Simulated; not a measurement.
# Timings for CH5BO2S: PBE, CCSD(T) and more

CH5BO2S (SMILES BSC(O)O) has 10 atoms, and is taken here as neutral and with spin multiplicity 1. A run at the CCSD(T)/def2-TZVPP level (236 basis functions) finished in 2.0 min, on 4 threads of an Arm Neoverse V1. Every run below took under five minutes.

Neighbour distances include: C–S 1.87 Å, B–S 1.75 Å, C–O 1.36 to 1.39 Å, O–H 0.96 Å. Single points, run with an electronic-structure code. Each one ran with 4 threads of an Arm Neoverse V1.

| Method | Basis | Energy (hartree) | Correlation energy (hartree) | HOMO–LUMO gap (eV) | Dipole (D) | Wall time | Notes |
| --- | --- | --- | --- | --- | --- | --- | --- |
| PBE-D4 | def2-TZVPP (236 functions) | −614.29685 | – | 4.51 | 1.28 | 2.3 s | also forces |
| r²SCAN-D4 | def2-TZVPP (236 functions) | −614.57325 | – | 5.09 | 1.25 | 4.3 s | also forces |
| B3LYP-D4 | def2-TZVPP (236 functions) | −614.74865 | – | 6.37 | 1.22 | 3.8 s | also forces |
| PBE0-D4 | def2-TZVPP (236 functions) | −614.33663 | – | 6.79 | – | 2.6 s |  |
| ωB97X-V | def2-TZVPP (236 functions) | −614.58354 | – | 11.25 | – | 7.0 s |  |
| B2PLYP | def2-TZVPP (236 functions) | −614.42487 | – | – | – | 4.7 s | 9 frozen orbitals |
| MP2 | def2-QZVPP (448 functions) | −613.84608 | −1.00011 | – | – | 18 s | 9 frozen orbitals |
| CCSD(T) | def2-TZVPP (236 functions) | −613.82879 | −1.00398 | – | – | 2.0 min | 9 frozen orbitals |

With matching settings and hardware, r²SCAN-D4/def2-TZVPP took about 1.9 times as long as PBE-D4/def2-TZVPP, and B3LYP-D4/def2-TZVPP about 1.7 times. No ratio to PBE-D4/def2-TZVPP is drawn for the other higher levels, since the runs differ in settings.

The CCSD(T)/def2-TZVPP run was launched with `dft run in.yaml --threads 4 --pin off --events-out ev --progress --plain --max-ram 10444MiB`.

Each time is the wall time of a single run on a shared host, where other jobs can slow it. The program was a development build of December 2026, and later builds may differ in speed. Unless noted, its times include a search for a lower state from other starts. Results belong to these settings; their convergence is not shown here.
